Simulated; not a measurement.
# What PBEsol and ωB97M-V cost for CH2BCl2NSi

CH2BCl2NSi (SMILES BC#N.Cl[Si]Cl) has 8 atoms, and is taken here as neutral and with spin multiplicity 1. A run at the ωB97M-V/def2-TZVP level (216 basis functions) needed 53 s, on 1 thread of an Intel Xeon at 2.5 GHz (Skylake/Cascade Lake). Every run below took under a minute.

Neighbour distances: Si–Cl 2.05 Å, C–N 1.15 Å, B–C 1.52 Å, B–H 1.19 Å. No bond of normal length joins SiCl2 and CH2BN, which come within 2.65 Å. Single points, run with an electronic-structure code. Each run used 1 thread of an Intel Xeon at 2.5 GHz (Skylake/Cascade Lake).

| Method | Basis | Energy (hartree) | Wall time |
| --- | --- | --- | --- |
| PBEsol-D3(BJ)-ATM | def2-TZVP (216 functions) | −1325.81301 | 16 s |
| LC-ωPBE | def2-TZVP (216 functions) | −1328.43588 | 18 s |
| PBE0-D4 | 6-31G* (106 functions) | −1328.18637 | 11 s |
| ωB97M-V | def2-TZVP (216 functions) | −1328.79638 | 53 s |

No ratio to PBEsol-D3(BJ)-ATM/def2-TZVP is drawn for LC-ωPBE/def2-TZVP, PBE0-D4/6-31G* or ωB97M-V/def2-TZVP, because of different settings or possibly different loads on the hosts.

The ωB97M-V/def2-TZVP run was launched with `dft run job.yaml --threads 1 --pin off --max-ram 2610MiB --events-out events.jsonl --progress --plain --runs-dir runs`.

Each time is the wall time of a single run on a shared host, where other jobs can slow it. The program was a development build of December 2026, and later builds may differ in speed. Unless noted, its times include a search for a lower state from other starts. The results hold for the settings shown, and need not be converged.
